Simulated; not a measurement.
# The cost of calculations on RuHO5

RuHO5 has 7 atoms, and is taken here with a charge of −1 and with spin multiplicity 1. A run at the CCSD(T)/def2-TZVPPD level (273 basis functions) needed 43 s, on one NVIDIA H100 GPU and 2 threads of an AMD EPYC 7R13 (Zen 3).

Neighbour distances: Ru–O 1.68 to 2.07 Å, O–H 0.96 Å. Single points, run with an electronic-structure code. Settings: core potential.

| Method | Basis | Energy (hartree) | Correlation energy (hartree) | Wall time | Hardware | Notes |
| --- | --- | --- | --- | --- | --- | --- |
| PBE-D4 | def2-TZVPPD (273 functions) | −471.53753 | – | 7.5 s | 2 threads, AMD EPYC 7R13 (Zen 3) |  |
| revPBE-D4 | def2-TZVPPD (273 functions) | −471.84080 | – | 6.0 s | 2 threads, AMD EPYC 7R13 (Zen 3) |  |
| B97M-V | def2-TZVPPD (273 functions) | −471.70340 | – | 16 s | 2 threads, AMD EPYC 7R13 (Zen 3) |  |
| r²SCAN-D4 | def2-TZVPPD (273 functions) | −471.71969 | – | 10 s | 2 threads, AMD EPYC 7R13 (Zen 3) |  |
| B3LYP-D4 | def2-TZVPPD (273 functions) | −471.83230 | – | 8.6 s | 2 threads, AMD EPYC 7R13 (Zen 3) |  |
| HSE06-D4 | def2-TZVPPD (273 functions) | −471.35407 | – | 8.5 s | 2 threads, AMD EPYC 7R13 (Zen 3) |  |
| ωB97M-V | def2-TZVPPD (273 functions) | −471.54945 | – | 20 s | 2 threads, AMD EPYC 7R13 (Zen 3) |  |
| B2PLYP | def2-TZVPPD (273 functions) | −471.54044 | – | 35 s | 2 threads, AMD EPYC 7R13 (Zen 3) | 5 frozen orbitals |
| MP2 | def2-QZVPPD (451 functions) | −471.26980 | −2.40872 | 15 s | 1 × NVIDIA H100 + 2 threads, AMD EPYC 7R13 (Zen 3) | 5 frozen orbitals |
| CCSD(T) | def2-TZVPPD (273 functions) | −470.98976 | −2.15151 | 43 s | 1 × NVIDIA H100 + 2 threads, AMD EPYC 7R13 (Zen 3) | 5 frozen orbitals |

At the same numerical settings on the same kind of machine, ωB97M-V/def2-TZVPPD took about 1.3 times as long as B97M-V/def2-TZVPPD. No ratio to B97M-V/def2-TZVPPD is drawn for some of the others, because of different hardware or settings or possibly different loads on the hosts.

Neighbour distances at the start: Ru–O 1.72 to 2.10 Å, O–H 0.98 Å. Geometry optimisation, computed with an electronic-structure code. Settings: def2-TZVPD (249 functions); core potential. PBE0-D4 took 11 s on one NVIDIA H100 GPU and 2 threads of an AMD EPYC 7R13 (Zen 3). Result: energy −471.35651 hartree.

The CCSD(T)/def2-TZVPPD run was launched with `dft run in.yaml --threads 2 --pin off --events-out ev --progress --plain --max-ram 22528MiB --backend cuda --devices 0, --max-vram 18GiB`.

Each time is the wall time of a single run on a host shared with other jobs, which makes it rough. Other jobs may have used the GPU too. The times of the program are those of a development build of December 2026. Unless noted, its times include a search for a lower state from other starts. Results belong to these settings; their convergence is not shown here.
